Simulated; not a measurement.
The cost of calculations on CH5FNOSn

CH5FNOSn (SMILES C[O][Sn]([NH2])[F]) has 10 atoms, and is taken here as neutral and with spin multiplicity 2. A run at the CCSD(T)/def2-TZVPP level (244 basis functions) took 18 s, on one NVIDIA H100 GPU and 2 threads of an AMD EPYC 7R13 (Zen 3). Every run below took under ten minutes.

Neighbour distances include: Sn–F 1.94 Å, Sn–O 1.97 Å, Sn–N 2.05 Å, C–O 1.41 Å. Single points, computed with an electronic-structure code. Settings: unrestricted; core potential.

Method     Basis                       Energy (hartree)  Correlation energy (hartree)  Dipole (D)  Wall time  Hardware                                            Notes
PBE-D4     def2-TZVPP (244 functions)  −485.09729        –                             2.69        7.0 s      2 threads, AMD EPYC 7R13 (Zen 3)                    also forces
r²SCAN-D4  def2-TZVPP (244 functions)  −485.33692        –                             2.83        12 s       2 threads, AMD EPYC 7R13 (Zen 3)                    also forces
B3LYP-D4   def2-TZVPP (244 functions)  −485.47320        –                             2.95        10 s       2 threads, AMD EPYC 7R13 (Zen 3)                    also forces
PBE0-D4    def2-TZVPP (244 functions)  −485.10290        –                             –           9.0 s      2 threads, AMD EPYC 7R13 (Zen 3)
ωB97M-V    def2-TZVPP (244 functions)  −485.24040        –                             3.06        26 s       2 threads, AMD EPYC 7R13 (Zen 3)                    also forces
B2PLYP     def2-TZVPP (244 functions)  −484.99307        –                             –           14 s       2 threads, AMD EPYC 7R13 (Zen 3)                    8 frozen orbitals
MP2        def2-QZVPP (460 functions)  −484.51080        −1.46889                      –           7.0 s      1 × NVIDIA H100 + 2 threads, AMD EPYC 7R13 (Zen 3)  8 frozen orbitals
CCSD(T)    def2-TZVPP (244 functions)  −484.26580        −1.24056                      –           18 s       1 × NVIDIA H100 + 2 threads, AMD EPYC 7R13 (Zen 3)  8 frozen orbitals

No ratio to PBE-D4/def2-TZVPP is drawn for the higher levels, because of different hardware or settings or searches for a lower state.

Neighbour distances at the start include: Sn–F 2.11 Å, Sn–O 2.20 Å, Sn–N 2.24 Å, C–O 1.37 Å. Geometry optimisation, computed with an electronic-structure code. Settings: def2-TZVP (204 functions); unrestricted; core potential. PBE0-D4 took 6.0 min on one NVIDIA H100 GPU and 2 threads of an AMD EPYC 7R13 (Zen 3). Result: energy −485.10002 hartree, dipole 3.00 D.

The CCSD(T)/def2-TZVPP run was launched with:
    dft run in.yaml --threads 2 --pin off --events-out ev --progress --plain --max-ram 22528MiB --backend cuda --devices 0, --max-vram 18GiB

Each time is the wall time of a single run on a host shared with other jobs, which makes it rough. Other jobs may have used the GPU too. The program was a development build of December 2026, and later builds may differ in speed. Unless noted, its times include a search for a lower state from other starts. Results belong to these settings; their convergence is not shown here.
